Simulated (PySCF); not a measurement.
# How long does PBE0 take for C7H12?

C7H12 (SMILES C=CCCCC=C) has 19 atoms, and is taken here as neutral and with spin multiplicity 1. A TDDFT calculation at the PBE0/def2-SVPD level (236 basis functions) took 39 s in PySCF, on 1 thread of an Arm Neoverse V1. Every run below took under a minute.

Neighbour distances: C–C 1.32 to 1.53 Å, C–H 1.08 to 1.09 Å. TDDFT calculations with polarisability, computed with PySCF 2.14.0 (with in-house routines). Settings: density fitting. Each one ran with 1 thread of an Arm Neoverse V1.

| Method | Basis | Lowest singlet excitation (eV) | HOMO–LUMO gap (eV) | Wall time | Notes |
| --- | --- | --- | --- | --- | --- |
| PBE0 | def2-SVPD (236 functions) | 6.96 | 7.54 | 39 s | 6 singlets and 2 triplets |
| ωB97X-D | 3-21G (87 functions) | 8.12 | 11.64 | 9.9 s | 3 singlets and 5 triplets |

No cost ratio is given, since the runs differ in settings.

Times are wall-clock times, each measured once on a host shared with other jobs, which makes it rough. Results belong to these settings; their convergence is not shown here.
